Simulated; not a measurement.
# How long does PBE0 take for Hg3TeBr4?

Hg3TeBr4 has 8 atoms, and is taken here as neutral and with spin multiplicity 1. A run at the PBE0-D4/def2-TZVP level (371 basis functions) finished in 20 s, on 6 threads of an Intel Xeon at 2.7 GHz, building on an earlier run. Every run below took under a minute.

Neighbour distances: Hg–Te 2.76 to 2.78 Å, Hg–Br 2.47 to 3.01 Å. Single points, run with an electronic-structure code. Settings: def2-TZVP (371 functions); no search from other starts; core potential; started from an earlier run. Hardware for each run: 6 threads of an Intel Xeon at 2.7 GHz.
- PBE-D4 (also forces): 8.5 s; energy −11023.94736 hartree, HOMO–LUMO gap 2.72 eV, dipole 5.32 D
- r²SCAN-D4: 12 s; energy −11025.63117 hartree, HOMO–LUMO gap 3.03 eV
- PBE0-D4: 20 s; energy −11024.20160 hartree, HOMO–LUMO gap 4.53 eV

No ratio to PBE-D4 is drawn for r²SCAN-D4 or PBE0-D4, since the runs differ in settings.

The PBE0-D4 run was launched with `dft run in.yaml --threads 6 --pin off --events-out ev --progress --plain --max-ram 7833MiB`.

Times are wall-clock times, each measured once on a host shared with other jobs, which makes it rough. The program was a development build of December 2026, and later builds may differ in speed. Results belong to these settings; their convergence is not shown here.
